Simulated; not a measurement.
# BHSO3 at 2 levels of theory: results, times and hardware

BHSO3 (SMILES O=S12=[O+][BH-]1O2) has 6 atoms, and is taken here as neutral and with spin multiplicity 1. A run at the r²SCAN-D4/def2-SVP level (79 basis functions) took 4.9 s, on 1 thread of an Intel Xeon at 2.5 GHz (Skylake/Cascade Lake).

Neighbour distances: S–O 1.42 to 1.70 Å, B–S 2.14 Å, B–O 1.37 Å, B–H 1.16 Å. Single points, computed with an electronic-structure code. Each one ran with 1 thread of an Intel Xeon at 2.5 GHz (Skylake/Cascade Lake).
- r²SCAN-D4 (def2-SVP, 79 functions; no search from other starts): 4.9 s; energy −648.86069 hartree
- HF (STO-3G, 30 functions): 0.79 s; energy −639.53620 hartree

No ratio is drawn from the two times, since the runs differ in settings. A busy host probably lengthened the run of r²SCAN-D4/def2-SVP.

The r²SCAN-D4/def2-SVP run was launched with `dft run input.yaml --threads 1 --pin off --max-ram 2610MiB --events-out events.jsonl --progress --plain --runs-dir runs`.

Times are wall-clock times, each measured once on a host shared with other jobs, which makes it rough. The times of the program are those of a development build of December 2026. Unless noted, its times include a search for a lower state from other starts. Results belong to these settings; their convergence is not shown here.
